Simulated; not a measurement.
# C2H8BeSi: results and run times by method

C2H8BeSi has 12 atoms, and is taken here as neutral and with spin multiplicity 1. A run at the r²SCAN-D4/def2-SVP level (95 basis functions) finished in 1.9 s, on 2 threads of an Arm Neoverse V1.

Neighbour distances: Si–C 1.90 Å, Be–Si 2.09 Å, C–H 1.09 Å. No bond of normal length joins C2H6BeSi, H and H, which come within 0.80 Å. Single points, computed with an electronic-structure code. Each run used 2 threads of an Arm Neoverse V1.

| Method | Basis | Energy (hartree) | Wall time | Notes |
| --- | --- | --- | --- | --- |
| r²SCAN-D4 | def2-SVP (95 functions) | −384.85986 | 1.9 s | no search from other starts |
| HF | STO-3G (32 functions) | −379.33651 | 0.14 s |  |

No ratio is drawn from the two times, since the runs differ in settings.

The r²SCAN-D4/def2-SVP run was launched with `dft run input.yaml --threads 2 --pin off --max-ram 4350MiB --events-out events.jsonl --progress --plain --runs-dir runs`.

Times are wall-clock times, each measured once on a shared host, where other jobs can slow it. The program was a development build of December 2026, and later builds may differ in speed. Unless noted, its times include a search for a lower state from other starts. The results hold for the settings shown, and need not be converged.
